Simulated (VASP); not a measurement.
Timings for ZrC3: PBE and r²SCAN

The system is a crystal of composition ZrC3. A relaxation of cell and atoms at the r²SCAN level (8 atoms, 10×10×10 k mesh) finished in 16 min in VASP, with 1 MPI rank on an Intel Xeon.

Starting cell: 8 atoms, space group Pm-3n, edges of 4.322 Å, angles of 90°, 10.09 Å³ per atom. Relaxations of cell and atoms, computed with VASP 6.6.1. Settings: a 10×10×10 k mesh; no spin polarisation.

Method  Basis                   Relaxed volume (Å³/atom)  Gap (eV)  Wall time  Hardware
PBE     PAW (C, Zr_sv), 600 eV  9.98                      none      5.1 min    1 MPI rank, AMD EPYC (Zen 5)
r²SCAN  PAW (C, Zr_sv), 660 eV  10.01                     none      16 min     1 MPI rank, Intel Xeon

No ratio is drawn from the two times, since the runs differ in hardware and settings. The time of r²SCAN includes a first relaxation with PBE, which took 3.6 min.

Each step of the r²SCAN run was launched with:
    mpirun -np 1 vasp_std > vasp.out

Times are wall-clock times, each measured once on a host shared with other jobs, which makes it rough. Results belong to these settings; their convergence is not shown here.
